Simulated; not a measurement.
# Si4O6F4: results and run times by method

Si4O6F4 has 14 atoms, and is taken here as neutral and with spin multiplicity 3, which need not be its ground state. A run at the PBE0-D4/def2-SVP level (212 basis functions) needed 52 s, on 4 threads of an Arm Neoverse V2. Every run below took under five minutes.

Neighbour distances: Si–F 1.60 Å, Si–O 1.67 Å. Single points, computed with an electronic-structure code. Settings: def2-SVP (212 functions); unrestricted; no search from other starts. Each one ran with 4 threads of an Arm Neoverse V2.

| Method | Energy (hartree) | Wall time | Notes |
| --- | --- | --- | --- |
| PBE-D4 | −2006.81471 | 20 s | started from an earlier run |
| r²SCAN-D4 | −2007.74075 | 75 s | started from an earlier run |
| PBE0-D4 | −2006.86650 | 52 s |  |

No ratio to PBE-D4 is drawn for r²SCAN-D4 or PBE0-D4, because of different settings or a start from an earlier run.

The PBE0-D4 run was launched with `dft run in.yaml --threads 4 --pin off --events-out ev --progress --plain --max-ram 6963MiB`.

Times are wall-clock times, each measured once on a shared host, where other jobs can slow it. The program was a development build of December 2026, and later builds may differ in speed. The results hold for the settings shown, and need not be converged.
